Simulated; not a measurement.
# HfNH2Br2Cl: results and run times by method

HfNH2Br2Cl has 7 atoms, and is taken here with a charge of +1 and with spin multiplicity 2. A run at the B2GP-PLYP/def2-TZVP level (216 basis functions) needed 47 s, on 4 threads of an Arm Neoverse V2.

Neighbour distances: Hf–Br 2.50 Å, Hf–Cl 2.33 Å, Hf–N 1.99 Å, N–H 1.01 Å. Single point with forces, computed with an electronic-structure code. Settings: def2-TZVP (216 functions); unrestricted; core potential. B2GP-PLYP (24 frozen orbitals) took 47 s on 4 threads of an Arm Neoverse V2. Result: energy −5711.03448 hartree.

Another geometry was used too. Neighbour distances include: Hf–Br 2.53 to 2.57 Å, Hf–Cl 2.24 Å, Hf–N 2.04 Å, Hf–H 2.54 Å. The geometry need not be a minimum. Single point with forces, run with an electronic-structure code. Settings: def2-TZVPP (253 functions); unrestricted; core potential. r²SCANh took 60 s on 4 threads of an Arm Neoverse V2. Result: energy −5712.19810 hartree.

The B2GP-PLYP/def2-TZVP run was launched with `dft run in.yaml --threads 4 --pin off --events-out ev --progress --plain --max-ram 10444MiB`.

Each time is the wall time of a single run on a host shared with other jobs, which makes it rough. The times of the program are those of a development build of December 2026. Unless noted, its times include a search for a lower state from other starts. The results hold for the settings shown, and need not be converged.
